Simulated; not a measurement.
# How long does CCSD(T) take for C3H7NSi?

C3H7NSi has 12 atoms, and is taken here as neutral and with spin multiplicity 1. A run at the CCSD(T)/def2-TZVPP level (264 basis functions) took 2.5 min, on 4 threads of an Arm Neoverse V2.

Neighbour distances include: Si–C 1.83 to 2.29 Å, C–N 1.36 Å, C–C 1.36 to 1.51 Å, Si–H 1.49 Å. Single points, run with an electronic-structure code. Each one ran with 4 threads of an Arm Neoverse V2.

| Method | Basis | Energy (hartree) | Correlation energy (hartree) | HOMO–LUMO gap (eV) | Dipole (D) | Wall time | Notes |
| --- | --- | --- | --- | --- | --- | --- | --- |
| LDA | def2-TZVPP (264 functions) | −460.11128 | – | 4.81 | – | 1.4 s |  |
| revPBE-D4 | def2-TZVPP (264 functions) | −462.74179 | – | 4.86 | – | 2.1 s |  |
| B97M-V | def2-TZVPP (264 functions) | −462.74550 | – | 5.36 | – | 9.5 s |  |
| r²SCAN-D4 | def2-TZVPP (264 functions) | −462.69552 | – | 5.33 | 2.74 | 5.5 s | also forces |
| CAM-B3LYP-D4 | def2-TZVPP (264 functions) | −462.74177 | – | 8.97 | – | 3.4 s |  |
| HSE06-D4 | def2-TZVPP (264 functions) | −462.48530 | – | 6.09 | – | 3.3 s |  |
| PBE0-D4 | def2-TZVPP (264 functions) | −462.50238 | – | 6.86 | – | 2.8 s |  |
| B2PLYP | def2-TZVPP (264 functions) | −462.54694 | – | – | – | 6.0 s | 9 frozen orbitals |
| MP2 | def2-QZVPP (508 functions) | −461.99810 | −0.87396 | – | – | 26 s | 9 frozen orbitals |
| RPA@PBE | def2-TZVPP (264 functions) | −462.41288 | −1.36139 | – | – | 6.0 s | 9 frozen orbitals |
| CCSD(T) | def2-TZVPP (264 functions) | −462.00530 | −0.89805 | – | – | 2.5 min | 9 frozen orbitals |

On like hardware and at like settings, B2PLYP/def2-TZVPP took about 4.5 times as long as LDA/def2-TZVPP, RPA@PBE/def2-TZVPP about 4.5 times and CCSD(T)/def2-TZVPP about 110 times. No ratio to LDA/def2-TZVPP is drawn for r²SCAN-D4/def2-TZVPP or MP2/def2-QZVPP, since the runs differ in settings.

Each time is the wall time of a single run on a shared host, where other jobs can slow it. The times of the program are those of a development build of December 2026. Unless noted, its times include a search for a lower state from other starts. Results belong to these settings; their convergence is not shown here.
